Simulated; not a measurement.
# How long does CCSD(T) take for C2HSi?

C2HSi has 4 atoms, and is taken here as neutral and with spin multiplicity 4, which need not be its ground state. A run at the CCSD(T)/def2-QZVPP level (214 basis functions) needed 55 s, on 4 threads of an Arm Neoverse V1. Every run below took under a minute.

Neighbour distances: Si–C 1.80 Å, C–C 1.22 Å, C–H 1.07 Å. Single points, computed with an electronic-structure code.

| Method | Basis | Energy (hartree) | Correlation energy (hartree) | Wall time | Hardware | Notes |
| --- | --- | --- | --- | --- | --- | --- |
| PBE | cc-pVDZ (51 functions) | −365.82962 | – | 2.5 s | 1 thread, Arm Neoverse V1 | unrestricted |
| revPBE | cc-pVDZ (51 functions) | −366.00542 | – | 2.6 s | 1 thread, Arm Neoverse V1 | unrestricted |
| r²SCAN | cc-pVDZ (51 functions) | −366.01145 | – | 7.0 s | 1 thread, Arm Neoverse V1 | unrestricted |
| HF | cc-pVDZ (51 functions) | −365.08080 | – | 0.54 s | 1 thread, Arm Neoverse V1 | unrestricted |
| B3LYP | cc-pVDZ (51 functions) | −366.08985 | – | 2.2 s | 1 thread, Arm Neoverse V1 | unrestricted |
| PBE0 | cc-pVDZ (51 functions) | −365.86076 | – | 1.8 s | 1 thread, Arm Neoverse V1 | unrestricted |
| ωB97M-V | cc-pVDZ (51 functions) | −366.01872 | – | 7.5 s | 1 thread, Arm Neoverse V1 | unrestricted |
| B2PLYP | cc-pVDZ (51 functions) | −365.86866 | – | 4.8 s | 1 thread, Arm Neoverse V1 | 7 frozen orbitals; unrestricted |
| MP2 | 6-31G* (51 functions) | −365.35513 | −0.30470 | 1.5 s | 1 thread, Arm Neoverse V1 | no frozen orbitals; restricted open-shell |
| RPA@PBE | cc-pVDZ (51 functions) | −365.53027 | −0.48429 | 4.3 s | 1 thread, Arm Neoverse V1 | 7 frozen orbitals; unrestricted |
| MRCISD+Q(5,7) | STO-3G (20 functions) | −360.93066 | – | 1.4 s | 1 thread, Arm Neoverse V1 | frozen core; restricted open-shell |
| CCSD(T) | cc-pVDZ (51 functions) | −365.39867 | −0.31787 | 3.8 s | 1 thread, Arm Neoverse V1 | 7 frozen orbitals; unrestricted |
| CCSD(T) | def2-TZVPP (118 functions) | −365.49160 | −0.38077 | 11 s | 1 × NVIDIA H100 + 2 threads, AMD EPYC 7R13 (Zen 3) | 7 frozen orbitals; unrestricted |
| CCSD(T) | def2-QZVPP (214 functions) | −365.52334 | −0.40133 | 55 s | 4 threads, Arm Neoverse V1 | 7 frozen orbitals; unrestricted |
| CCSDT(Q) | cc-pVDZ (51 functions) | −365.40147 | −0.32067 | 57 s | 1 thread, Arm Neoverse V1 | 7 frozen orbitals; unrestricted |

No ratio to PBE/cc-pVDZ is drawn for the higher levels, because of different hardware or settings or searches for a lower state. ⟨S²⟩ of the unrestricted determinant reaches 3.97, against 3.75 for a pure spin state. CCSDT(Q)/cc-pVDZ lies 2.80 millihartree below CCSD(T)/cc-pVDZ. The T1 diagnostic reaches 0.048, so coupled cluster is less dependable here than usual.

The CCSD(T)/def2-QZVPP run was launched with `dft run in.yaml --threads 4 --pin off --events-out ev --progress --plain --max-ram 9574MiB`.

Times are wall-clock times, each measured once on a host shared with other jobs, which makes it rough. Other jobs may have used the GPU too. The program was a development build of December 2026, and later builds may differ in speed. Unless noted, its times include a search for a lower state from other starts. Results belong to these settings; their convergence is not shown here.
